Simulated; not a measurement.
# How long does HSE06 take for MgO?

The system is a periodic cell of composition MgO. A run at the HSE06 level (24 atoms, 6×6×1 k mesh) needed 49 s, on one NVIDIA H100 GPU and 4 threads of an AMD EPYC 7R13 (Zen 3). Every run below took under a minute.

Cell: 24 atoms, space group P6_3/mmc, edges of 2.965, 2.965 and 29.459 Å, angles of 90°, 90° and 120°, 9.34 Å³ per atom. Single points with forces, stress and bands on a path, computed with an electronic-structure code. Settings: no spin polarisation. Each run used one NVIDIA H100 GPU and 4 threads of an AMD EPYC 7R13 (Zen 3).

| Method | Basis | k mesh | Gap (eV) | Pressure (GPa) | Largest force (eV/Å) | Wall time | Notes |
| --- | --- | --- | --- | --- | --- | --- | --- |
| PBE | PAW, 420 eV | 12×12×2 | 4.34 | 5.6 | 0.009 | 4.2 s | also fields on a grid |
| r²SCAN | PAW, 500 eV | 12×12×2 | 5.17 | 0.0 | 0.000 | 4.5 s | also fields on a grid |
| HSE06 | PAW, 420 eV | 6×6×1 | 6.03 | −0.4 | 0.028 | 49 s |  |
| PBE0 | PAW, 420 eV | 6×6×1 | 6.76 | −0.3 | 0.027 | 45 s |  |

No ratio to PBE is drawn for r²SCAN, HSE06 or PBE0, since the runs differ in settings.

Starting cell: 24 atoms, space group P6_3/mmc, edges of 3.000, 3.000 and 29.800 Å, angles of 90°, 90° and 120°, 9.68 Å³ per atom. Relaxation of cell and atoms, run with an electronic-structure code. Settings: plane waves to 500 eV with PAW; a 12×12×2 k mesh; no spin polarisation. r²SCAN took 15 s on one NVIDIA H100 GPU and 4 threads of an AMD EPYC 7R13 (Zen 3). Result: relaxed volume 9.34 Å³/atom, gap 5.17 eV.

Times are wall-clock times, each measured once on a host shared with other jobs, which makes it rough. Other jobs may have used the GPU too. The program was a development build of December 2026, and later builds may differ in speed. Gaps are read on the k mesh, which can miss the band edges. Results belong to these settings; their convergence is not shown here.
